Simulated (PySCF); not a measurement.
# C7H6S at 2 levels of theory: results, times and hardware

C7H6S (SMILES CC#Cc1cccs1) has 14 atoms, and is taken here as neutral and with spin multiplicity 1. An NMR calculation at the PBE0/pcSseg-1 level (173 basis functions) finished in 24 s in PySCF, on 1 thread of an Intel Xeon Platinum 8488C (Sapphire Rapids). Every run below took under a minute.

Neighbour distances: C–S 1.72 to 1.74 Å, C–C 1.20 to 1.44 Å, C–H 1.07 to 1.09 Å. NMR calculations with field gradients, run with PySCF 2.14.0 (with in-house routines). Settings: density fitting. Each one ran with 1 thread of an Intel Xeon Platinum 8488C (Sapphire Rapids).
- BHandHLYP (STO-3G, 50 functions; continuum solvent, cyclohexane): 6.5 s; mean C shielding 147.7 ppm, mean H shielding 28.95 ppm, HOMO–LUMO gap 8.18 eV
- PBE0 (pcSseg-1, 173 functions): 24 s; mean C shielding 83.3 ppm, mean H shielding 27.00 ppm, HOMO–LUMO gap 5.33 eV

No ratio is drawn from the two times, since the runs differ in settings.

Times are wall-clock times, each measured once on a shared host, where other jobs can slow it. The results hold for the settings shown, and need not be converged.
